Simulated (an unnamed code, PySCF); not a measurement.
Timings for CH5CdNO: LDA, CCSD(T) and more

CH5CdNO (SMILES C[O][Cd][NH2]) has 9 atoms, and is taken here as neutral and with spin multiplicity 1. A run at the CCSD(T)/def2-TZVPP level (219 basis functions) needed 3.3 min in the unnamed code, on 4 threads of an Arm Neoverse V1.

Neighbour distances include: Cd–O 1.97 Å, Cd–N 2.00 Å, C–O 1.40 Å, N–H 1.01 Å. Single points, computed with the unnamed code. Settings: core potential. Each one ran with 4 threads of an Arm Neoverse V1.

Method     Basis                       Energy (hartree)  Correlation energy (hartree)  HOMO–LUMO gap (eV)  Dipole (D)  Wall time  Notes
LDA        def2-TZVPP (219 functions)  −337.24929        –                             3.67                –           1.0 s
BLYP-D4    def2-TZVPP (219 functions)  −338.83559        –                             3.64                –           1.5 s
B97M-V     def2-TZVPP (219 functions)  −338.87279        –                             4.13                –           8.0 s
r²SCAN-D4  def2-TZVPP (219 functions)  −338.87895        –                             4.26                1.19        3.7 s      also forces
BHLYP-D4   def2-TZVPP (219 functions)  −338.72513        –                             8.15                –           2.0 s
HSE06-D4   def2-TZVPP (219 functions)  −338.70363        –                             5.28                –           2.2 s
PBE0-D4    def2-TZVPP (219 functions)  −338.71357        –                             6.05                –           2.0 s
B2PLYP     def2-TZVPP (219 functions)  −338.70180        –                             –                   –           4.1 s      3 frozen orbitals
MP2        def2-QZVPP (409 functions)  −338.50119        −1.48963                      –                   –           14 s       3 frozen orbitals
RPA@PBE    def2-TZVPP (219 functions)  −338.90716        −1.96994                      –                   –           4.8 s      3 frozen orbitals
CCSD(T)    def2-TZVPP (219 functions)  −338.38921        −1.39050                      –                   –           3.3 min    3 frozen orbitals

On like hardware and at like settings, B2PLYP/def2-TZVPP took about 4.1 times as long as LDA/def2-TZVPP, RPA@PBE/def2-TZVPP about 4.8 times and CCSD(T)/def2-TZVPP about 200 times. No ratio to LDA/def2-TZVPP is drawn for r²SCAN-D4/def2-TZVPP or MP2/def2-QZVPP, since the runs differ in settings.

Neighbour distances include: Cd–O 1.97 Å, Cd–N 2.00 Å, C–O 1.40 Å, N–H 1.01 Å. Single points, run with PySCF 2.14.0. Settings: core potential. Hardware for each run: 1 thread of an Intel Xeon at 2.7 GHz.

Method   Basis                      Energy (hartree)  Correlation energy (hartree)  HOMO–LUMO gap (eV)  Dipole (D)  Notes
HF       def2-SVPD (137 functions)  −336.77054        –                             11.94               1.18        also forces
PBE0     def2-SVPD (137 functions)  −338.48191        –                             6.09                1.19        also forces
CCSD(T)  def2-SVP (98 functions)    −337.67359        −0.92234                      –                   –           3 frozen orbitals

The CCSD(T)/def2-TZVPP run was launched with:
    dft run in.yaml --threads 4 --pin off --events-out ev --progress --plain --max-ram 10444MiB

Each time is the wall time of a single run on a shared host, where other jobs can slow it. The times of the unnamed code are those of a development build of December 2026. Unless noted, its times include a search for a lower state from other starts. Results belong to these settings; their convergence is not shown here.
